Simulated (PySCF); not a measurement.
# How long does PBE0 take for C8H8Eu?

C8H8Eu has 17 atoms, and is taken here with a charge of −1 and with spin multiplicity 1. A run at the PBE0 level (185 basis functions) took 61 s in PySCF, on 4 threads of an Arm Neoverse V2, building on an earlier run. Every run below took under five minutes.

Neighbour distances: Eu–C 2.56 to 2.66 Å, C–C 1.44 to 1.49 Å, C–H 1.09 to 1.10 Å. Single points with forces, run with PySCF 2.14.0. Settings: Eu lcecp-1-SVP with ECP52, C def2-SVP, H def2-SVP (185 functions); density fitting; 6 f electrons in the core, outside the multiplicity; started from an earlier run. Hardware for each run: 4 threads of an Arm Neoverse V2.

| Method | Energy (hartree) | HOMO–LUMO gap (eV) | Wall time |
| --- | --- | --- | --- |
| BLYP | −344.41820 | 0.91 | 14 s |
| BP86 | −344.68599 | 1.24 | 14 s |
| PBE0 | −344.24565 | 2.56 | 61 s |
| TPSSh | −344.65831 | 1.80 | 71 s |

No ratio to BLYP is drawn for PBE0 or TPSSh, because of a start from an earlier run. The highest filled level lies above zero in at least one run, where the extra charge is then held only by the finite basis.

The PBE0 run was launched with `OMP_NUM_THREADS=4 python run.py`.

Times are wall-clock times, each measured once on a host shared with other jobs, which makes it rough. Results belong to these settings; their convergence is not shown here.
